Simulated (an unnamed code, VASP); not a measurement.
# How long does HSE06 take for Si31C33?

The system is a supercell of composition Si31C33 with a charge of +1 per cell. A run at the HSE06 level (64 atoms, 1×1×1 shifted k mesh) finished in 4.8 min in the unnamed code, on 7 threads of an Arm Neoverse V2.

Cell: 64 atoms, edges of 8.714 Å, angles of 90°, 10.34 Å³ per atom. Single point with forces, populations and analysis of states, computed with the unnamed code. Settings: plane waves to 420 eV with PAW; a 1×1×1 shifted k mesh; spin-polarised; symmetry off. HSE06 took 4.8 min on 7 threads of an Arm Neoverse V2. Result: largest force 0.183 eV/Å.

At one k point in this cell, the results of HSE06 may be off.

The cell is the same as above. Single point with forces, stress and populations, run with VASP 6.6.1. Settings: plane waves to 520 eV with PAW (C, Si); a 1×1×1 shifted k mesh; spin-polarised; symmetry off; PBEsol. Result: no gap, largest force 0.184 eV/Å.

The HSE06 run was launched with `dft run in.yaml --threads 7 --pin off --max-ram 13300MiB --runs-dir r --events-out ev --progress --plain`.

Each time is the wall time of a single run on a host shared with other jobs, which makes it rough. The unnamed code was a development build of December 2026, and later builds may differ in speed. With spin, its times can include a search for a lower state. The 1×1×1 mesh is coarse, and a denser one would cost more. Results belong to these settings; their convergence is not shown here.
